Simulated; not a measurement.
# Timings for Ca4Se3: BLYP, RPA@PBE and more

Ca4Se3 has 7 atoms, and is taken here as neutral and with spin multiplicity 1. A run at the RPA@PBE/def2-TZVP level (288 basis functions) needed 26 s, on 4 threads of an Arm Neoverse V1, building on an earlier run. Every run below took under a minute.

Neighbour distances: Ca–Se 2.77 to 2.80 Å, Ca–Ca 3.61 to 3.64 Å. Single points, computed with an electronic-structure code. Settings: def2-TZVP (288 functions); no search from other starts; started from an earlier run. Hardware for each run: 4 threads of an Arm Neoverse V1.
- BLYP-D4: 10 s; energy −9915.57344 hartree, HOMO–LUMO gap 1.15 eV
- revPBE-D4: 10 s; energy −9914.43219 hartree, HOMO–LUMO gap 1.22 eV
- r²SCAN-D4: 25 s; energy −9915.26723 hartree, HOMO–LUMO gap 1.39 eV
- BHLYP-D4: 21 s; energy −9915.45155 hartree, HOMO–LUMO gap 2.99 eV
- PBE0-D4: 28 s; energy −9913.89146 hartree, HOMO–LUMO gap 2.16 eV
- RPA@PBE (47 frozen orbitals): 26 s; energy −9909.33850 hartree, correlation energy −2.48043 hartree

No ratio to BLYP-D4 is drawn for the higher levels, because of a start from an earlier run.

The RPA@PBE run was launched with `dft run in.yaml --threads 4 --pin off --events-out ev --progress --plain --max-ram 4787MiB`.

Each time is the wall time of a single run on a shared host, where other jobs can slow it. The times of the program are those of a development build of December 2026. The results hold for the settings shown, and need not be converged.
